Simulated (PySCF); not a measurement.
# The cost of calculations on C4H12P2Si

C4H12P2Si (SMILES P[SiH](P)C1CCC1) has 19 atoms, and is taken here as neutral and with spin multiplicity 1. An NMR calculation at the PBE0/pcSseg-1 level (200 basis functions) took 29 s in PySCF, on 1 thread of an Arm Neoverse V1. Every run below took under a minute.

Neighbour distances include: Si–P 2.25 Å, Si–C 1.91 Å, C–C 1.53 to 1.54 Å, P–H 1.38 Å. NMR calculations, run with PySCF 2.14.0 (with in-house routines). Settings: density fitting. Each one ran with 1 thread of an Arm Neoverse V1.
- BHandHLYP (ANO-RCC-VDZP, 170 functions; continuum solvent, chloroform): 49 s; mean C shielding 169.7 ppm, mean H shielding 29.91 ppm, HOMO–LUMO gap 8.97 eV
- PBE0 (pcSseg-1, 200 functions): 29 s; mean C shielding 165.0 ppm, mean H shielding 29.73 ppm, HOMO–LUMO gap 7.58 eV
- ωB97X (pcSseg-1, 200 functions): 41 s; mean C shielding 169.6 ppm, mean H shielding 29.91 ppm, HOMO–LUMO gap 11.88 eV

No ratio to BHandHLYP/ANO-RCC-VDZP is drawn for PBE0/pcSseg-1 or ωB97X/pcSseg-1, since the runs differ in settings.

Each time is the wall time of a single run on a host shared with other jobs, which makes it rough. The results hold for the settings shown, and need not be converged.
